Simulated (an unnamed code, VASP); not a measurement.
# Ca31O33: results and run times by method

The system is a supercell of composition Ca31O33. A run at the HSE06 level (64 atoms, 1×1×1 shifted k mesh) took 25 s in the unnamed code, on one NVIDIA GB200 GPU and 8 threads of an Arm Neoverse V2.

Cell: 64 atoms, edges of 9.535 Å, angles of 90°, 13.55 Å³ per atom. Single point with forces, populations and analysis of states, run with the unnamed code. Settings: plane waves to 420 eV with PAW; a 1×1×1 shifted k mesh; spin-polarised; symmetry off. HSE06 took 25 s on one NVIDIA GB200 GPU and 8 threads of an Arm Neoverse V2. Result: gap 1.09 eV, largest force 0.924 eV/Å, net moment 2.00 μB.

At one k point in this cell, the results of HSE06 may be off. The forces show that the atoms are well away from equilibrium.

Cell: 64 atoms, edges of 9.535 Å, angles of 90°, 13.55 Å³ per atom. Its atoms' positions may differ from those above. Single point with forces and stress, computed with VASP 6.6.1. Settings: plane waves to 520 eV with PAW (Ca_sv, O); a 1×1×1 shifted k mesh; no spin polarisation; symmetry off; PBEsol. Result: gap 0.08 eV, pressure 1.1 GPa, largest force 0.434 eV/Å.

A busy host probably lengthened the run of PBEsol.

The HSE06 run was launched with `dft run in.yaml --threads 8 --pin off --max-ram 118750MiB --runs-dir r --events-out ev --progress --plain --backend cuda --devices 0, --max-vram 170GiB`.

Times are wall-clock times, each measured once on a shared host, where other jobs can slow it. Other jobs may have used the GPU too. The times of the unnamed code are those of a development build of December 2026. With spin, its times can include a search for a lower state. Gaps lie between the cell's highest filled and lowest empty level on the k mesh. Results belong to these settings; their convergence is not shown here.
